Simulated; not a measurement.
# WF3 at 2 levels of theory: results, times and hardware

The system is a crystal of composition WF3. A run at the r²SCAN level (8 atoms, 10×10×6 k mesh) finished in 50 s, on 1 thread of an Intel Xeon 6975P-C (Granite Rapids). Every run below took under a minute.

Cell: 8 atoms, space group C2/m, edges of 4.611, 4.611 and 6.287 Å, angles of 97.1°, 97.1° and 120°, 14.03 Å³ per atom. Single points with forces and stress, computed with an electronic-structure code. Settings: no spin polarisation. Hardware for each run: 1 thread of an Intel Xeon 6975P-C (Granite Rapids).

| Method | Basis | k mesh | Gap (eV) | Pressure (GPa) | Largest force (eV/Å) | Wall time |
| --- | --- | --- | --- | --- | --- | --- |
| PBE | PAW, 420 eV | 4×4×2 | 0.52 | 0.1 | 0.019 | 2.1 s |
| r²SCAN | PAW, 500 eV | 10×10×6 | 0.64 | −4.8 | 0.320 | 50 s |

No ratio is drawn from the two times, since the runs differ in settings.

The r²SCAN run was launched with `dft run input.yaml --threads 1 --pin off --max-ram 2560MiB --backend cpu --events-out ev --progress --plain --runs-dir out`.

Each time is the wall time of a single run on a host shared with other jobs, which makes it rough. The program was a development build of December 2026, and later builds may differ in speed. Gaps are read on the k mesh, which can miss the band edges. Results belong to these settings; their convergence is not shown here.
